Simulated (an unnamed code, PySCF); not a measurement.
How long does CCSD(T) take for C4H4S3?

C4H4S3 (SMILES Sc1csc(S)c1) has 11 atoms, and is taken here as neutral and with spin multiplicity 1. A run at the CCSD(T)/def2-SVP level (130 basis functions) finished in 19 s in the unnamed code, on 2 threads of an Intel Xeon Platinum 8488C (Sapphire Rapids). Every run below took under a minute.

Neighbour distances: C–S 1.73 to 1.78 Å, C–C 1.37 to 1.43 Å, S–H 1.36 Å, C–H 1.09 Å. Single points, computed with the unnamed code. Hardware for each run: 2 threads of an Intel Xeon Platinum 8488C (Sapphire Rapids).

Method   Basis                       Energy (hartree)  Correlation energy (hartree)  Wall time  Notes
MP2      def2-TZVPP (306 functions)  −1347.61555       −1.15956                      14 s       19 frozen orbitals
CCSD(T)  def2-SVP (130 functions)    −1346.87965       −1.01306                      19 s       19 frozen orbitals

No ratio is drawn from the two times, since the runs differ in settings.

Another geometry was used too. Neighbour distances: C–S 1.72 to 1.76 Å, C–C 1.36 to 1.42 Å, S–H 1.33 Å, C–H 1.07 to 1.08 Å. NMR calculation with field gradients, run with PySCF 2.14.0 (with in-house routines). Settings: pcSseg-1 (160 functions); density fitting; PBE0. Result: mean C shielding 54.7 ppm, mean H shielding 26.60 ppm, HOMO–LUMO gap 5.42 eV.

Neighbour distances: C–S 1.72 to 1.76 Å, C–C 1.36 to 1.42 Å, S–H 1.33 Å, C–H 1.07 to 1.08 Å. Single point, computed with the unnamed code. Settings: def2-SVP (130 functions); no search from other starts. r²SCAN-D4 took 1.9 s on 2 threads of an Intel Xeon Platinum 8488C (Sapphire Rapids). Result: energy −1348.73391 hartree, HOMO–LUMO gap 3.92 eV.

The CCSD(T)/def2-SVP run was launched with:
    dft run input.yaml --threads 2 --pin off --max-ram 5220MiB --events-out events.jsonl --progress --plain --runs-dir runs

Times are wall-clock times, each measured once on a shared host, where other jobs can slow it. The unnamed code was a development build of December 2026, and later builds may differ in speed. Unless noted, its times include a search for a lower state from other starts. The results hold for the settings shown, and need not be converged.
